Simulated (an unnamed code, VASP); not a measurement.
# What HSE06 cost for Sr33O31

The system is a supercell of composition Sr33O31 with a charge of +2 per cell. A run at the HSE06 level (64 atoms, 1×1×1 shifted k mesh) needed 50 s in the unnamed code, on one NVIDIA GB300 GPU and 8 threads of an Arm Neoverse V2.

Cell: 64 atoms, edges of 10.245 Å, angles of 90°, 16.80 Å³ per atom. Single point with forces, populations and analysis of states, run with the unnamed code. Settings: plane waves to 420 eV with PAW; a 1×1×1 shifted k mesh; spin-polarised; symmetry off. HSE06 took 50 s on one NVIDIA GB300 GPU and 8 threads of an Arm Neoverse V2. Result: gap 1.22 eV, largest force 0.080 eV/Å, net moment 2.00 μB.

Cell: 64 atoms, edges of 10.245 Å, angles of 90°, 16.80 Å³ per atom. Its atoms' positions may differ from those above. Single point with forces and stress, run with VASP 6.6.1. Settings: plane waves to 520 eV with PAW (O, Sr_sv); a 1×1×1 shifted k mesh; no spin polarisation; symmetry off; PBEsol. Result: largest force 0.154 eV/Å.

A busy host probably lengthened the run of PBEsol.

The HSE06 run was launched with `dft run in.yaml --threads 8 --pin off --max-ram 118750MiB --runs-dir r --events-out ev --progress --plain --backend cuda --devices 0,`.

Times are wall-clock times, each measured once on a shared host, where other jobs can slow it. Other jobs may have used the GPU too. The times of the unnamed code are those of a development build of December 2026. With spin, its times can include a search for a lower state. Gaps lie between the cell's highest filled and lowest empty level on the k mesh. Results belong to these settings; their convergence is not shown here.
